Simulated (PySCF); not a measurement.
# C2HAgO at 3 levels of theory: results, times and hardware

C2HAgO has 5 atoms, and is taken here as neutral and with spin multiplicity 1. A run at the B3LYP-D3(BJ)/ma-def2-TZVP level (155 basis functions) took 4.6 s in PySCF, on 1 thread of an Arm Neoverse V1. Every run below took under a minute.

Neighbour distances: Ag–O 2.09 Å, C–O 1.26 Å, C–C 1.23 Å, C–H 1.07 Å. Single points, run with PySCF 2.14.0 (with in-house routines). Settings: ma-def2-TZVP (155 functions); density fitting; core potential. Each one ran with 1 thread of an Arm Neoverse V1.

| Method | Energy (hartree) | HOMO–LUMO gap (eV) | Dipole (D) | Wall time |
| --- | --- | --- | --- | --- |
| BLYP-D3(BJ) | −298.94656 | 0.62 | 4.17 | 15 s |
| B3LYP-D3(BJ) | −299.05560 | 1.80 | 5.66 | 4.6 s |
| PBE0-D3(BJ) | −298.81296 | 2.16 | 6.39 | 4.2 s |

At the same numerical settings on the same kind of machine, PBE0-D3(BJ) took about 0.28 times as long as BLYP-D3(BJ). A ratio under one can come from fewer iterations or a quieter host.

Times are wall-clock times, each measured once on a host shared with other jobs, which makes it rough. Results belong to these settings; their convergence is not shown here.
